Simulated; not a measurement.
C3HF5 at 2 levels of theory: results, times and hardware

C3HF5 has 9 atoms, and is taken here with a charge of −1 and with spin multiplicity 2. A run at the PBE0/def2-SVPD level (183 basis functions) took 14 s, on 2 threads of an Arm Neoverse V1.

Neighbour distances: C–F 1.30 to 1.34 Å, C–C 1.33 to 1.49 Å, C–H 1.09 Å. Single point, run with an electronic-structure code. Settings: def2-SVPD (183 functions); unrestricted; no search from other starts. PBE0 took 14 s on 2 threads of an Arm Neoverse V1. Result: energy −613.03001 hartree.

Another geometry was used too. Neighbour distances: C–F 1.30 to 1.34 Å, C–C 1.32 to 1.48 Å, C–H 1.08 Å. Single point, computed with an electronic-structure code. Settings: def2-TZVPD (320 functions); unrestricted. PBE-D3(BJ) took 42 s on 4 threads of an Arm Neoverse V1. Result: energy −613.75805 hartree.

The PBE0/def2-SVPD run was launched with:
    dft run input.yaml --threads 2 --pin off --max-ram 5220MiB --events-out events.jsonl --progress --plain --runs-dir runs

Times are wall-clock times, each measured once on a host shared with other jobs, which makes it rough. The times of the program are those of a development build of December 2026. Unless noted, its times include a search for a lower state from other starts. The results hold for the settings shown, and need not be converged.
